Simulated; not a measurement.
# The cost of calculations on C26H26S4Si2

C26H26S4Si2 has 58 atoms, and is taken here with a charge of +1 and with spin multiplicity 2. A run at the PBE0-D4/def2-SVP level (602 basis functions) took 11 s, on one NVIDIA H100 GPU and 2 threads of an AMD EPYC 7R13 (Zen 3). Every run below took under a minute.

Neighbour distances: C–S 1.75 to 1.76 Å, Si–C 1.85 to 1.89 Å, C–C 1.24 to 1.44 Å, C–H 1.10 to 1.11 Å. Single points, run with an electronic-structure code. Settings: def2-SVP (602 functions); unrestricted; no search from other starts; density fitting. Each one ran with one NVIDIA H100 GPU and 2 threads of an AMD EPYC 7R13 (Zen 3).
- PBE-D4 (started from an earlier run): 5.5 s; energy −3174.33955 hartree
- PBE0-D4: 11 s; energy −3174.59917 hartree

No cost ratio is given, since the runs differ in settings.

The PBE0-D4 run was launched with `dft run in.yaml --threads 2 --pin off --events-out ev --progress --plain --max-ram 20480MiB --backend cuda --devices 0, --max-vram 18GiB`.

Each time is the wall time of a single run on a shared host, where other jobs can slow it. Other jobs may have used the GPU too. The program was a development build of December 2026, and later builds may differ in speed. The results hold for the settings shown, and need not be converged.
